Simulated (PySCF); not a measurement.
# PtN6: results and run times by method

PtN6 has 7 atoms, and is taken here as neutral and with spin multiplicity 1. A run at the ωB97X level (116 basis functions) needed 6.3 s in PySCF, on 2 threads of an Arm Neoverse V2, building on an earlier run.

Neighbour distances: Pt–N 2.01 Å, N–N 1.13 Å. Single points with forces, run with PySCF 2.14.0. Settings: Pt def2-SVP with ECP60, N def2-SVP (116 functions); density fitting; started from an earlier run. Hardware for each run: 2 threads of an Arm Neoverse V2.
- BLYP: 4.9 s; energy −447.63106 hartree, HOMO–LUMO gap 3.11 eV
- PBE: 4.7 s; energy −447.38660 hartree, HOMO–LUMO gap 3.14 eV
- M06-L: 7.7 s; energy −447.71215 hartree, HOMO–LUMO gap 3.35 eV
- ωB97X: 6.3 s; energy −447.58218 hartree, HOMO–LUMO gap 9.11 eV

No ratio to PBE is drawn for M06-L or ωB97X, because of a start from an earlier run.

The ωB97X run was launched with `OMP_NUM_THREADS=2 python run.py`.

Times are wall-clock times, each measured once on a shared host, where other jobs can slow it. Results belong to these settings; their convergence is not shown here.
